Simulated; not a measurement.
# How long does PBE0 take for RuNF4?

RuNF4 has 6 atoms, and is taken here as neutral and with spin multiplicity 2. A run at the PBE0-D4/def2-TZVPD level (237 basis functions) took 7.0 s, on 4 threads of an Arm Neoverse V2, building on an earlier run. Every run below took under ten seconds.

Neighbour distances: Ru–F 1.92 Å, Ru–N 1.58 Å. Single points, computed with an electronic-structure code. Settings: def2-TZVPD (237 functions); unrestricted; no search from other starts; core potential; started from an earlier run. Hardware for each run: 4 threads of an Arm Neoverse V2.

| Method | Energy (hartree) | Wall time |
| --- | --- | --- |
| PBE-D4 | −548.88115 | 3.9 s |
| r²SCAN-D4 | −549.11497 | 9.0 s |
| PBE0-D4 | −548.75126 | 7.0 s |

No ratio to PBE-D4 is drawn for r²SCAN-D4 or PBE0-D4, because of a start from an earlier run.

The PBE0-D4 run was launched with `dft run in.yaml --threads 4 --pin off --events-out ev --progress --plain --max-ram 3916MiB`.

Each time is the wall time of a single run on a shared host, where other jobs can slow it. The program was a development build of December 2026, and later builds may differ in speed. The results hold for the settings shown, and need not be converged.
